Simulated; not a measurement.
# C5H10OS: results and run times by method

C5H10OS (SMILES COC(C)C(C)=S) has 17 atoms, and is taken here as neutral and with spin multiplicity 1. A run at the CCSD(T)/def2-SVP level (152 basis functions) needed 30 s, on 4 threads of an Arm Neoverse V2.

Neighbour distances: C–S 1.63 Å, C–O 1.41 Å, C–C 1.50 to 1.53 Å, C–H 1.10 to 1.11 Å. Single points, computed with an electronic-structure code. Hardware for each run: 4 threads of an Arm Neoverse V2.

| Method | Basis | Energy (hartree) | Correlation energy (hartree) | Wall time | Notes |
| --- | --- | --- | --- | --- | --- |
| MP2 | def2-TZVPP (368 functions) | −668.90308 | −1.26573 | 9.6 s | 11 frozen orbitals |
| CCSD(T) | def2-SVP (152 functions) | −668.32481 | −1.12932 | 30 s | 11 frozen orbitals |

No cost ratio is given, since the runs differ in settings.

Another geometry was used too. Neighbour distances: C–S 1.62 Å, C–O 1.41 Å, C–C 1.49 to 1.53 Å, C–H 1.09 to 1.10 Å. Single point, computed with an electronic-structure code. Settings: def2-SVP (152 functions); no search from other starts. r²SCAN-D4 took 1.7 s on 4 threads of an Arm Neoverse V2. Result: energy −669.42591 hartree.

The CCSD(T)/def2-SVP run was launched with `dft run input.yaml --threads 4 --pin off --max-ram 7830MiB --events-out events.jsonl --progress --plain --runs-dir runs`.

Times are wall-clock times, each measured once on a shared host, where other jobs can slow it. The program was a development build of December 2026, and later builds may differ in speed. Unless noted, its times include a search for a lower state from other starts. Results belong to these settings; their convergence is not shown here.
